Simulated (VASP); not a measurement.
# InGaO2: results and run times by method

The system is a crystal of composition InGaO2. A run at the r²SCAN level (4 atoms, 14×14×14 k mesh) took 23 min in VASP, with 4 MPI ranks on an Intel Xeon 6975P-C (Granite Rapids).

Cell: 4 atoms, space group R-3m, edges of 6.849 Å, angles of 25.6°, 13.24 Å³ per atom. Single points with forces and stress, run with VASP 6.6.1. Settings: plane waves to 520 eV with PAW (Ga_d, In_d, O); a 14×14×14 k mesh; no spin polarisation.
- PBE (also bands on a path): 9.4 min with 2 MPI ranks on an Intel Xeon 6975P-C (Granite Rapids); no gap, pressure 0.0 GPa, largest force 0.003 eV/Å
- r²SCAN: 23 min with 4 MPI ranks on an Intel Xeon 6975P-C (Granite Rapids); gap 0.11 eV, pressure −6.1 GPa, largest force 0.203 eV/Å

No cost ratio is given, since the runs differ in hardware and settings. r²SCAN gives a gap of 0.11 eV where PBE gives none. A busy host probably lengthened the run of r²SCAN.

The r²SCAN run was launched with `mpirun -np 4 vasp_std > vasp.out`.

Times are wall-clock times, each measured once on a shared host, where other jobs can slow it. Gaps are read on the k mesh, which can miss the band edges. Results belong to these settings; their convergence is not shown here.
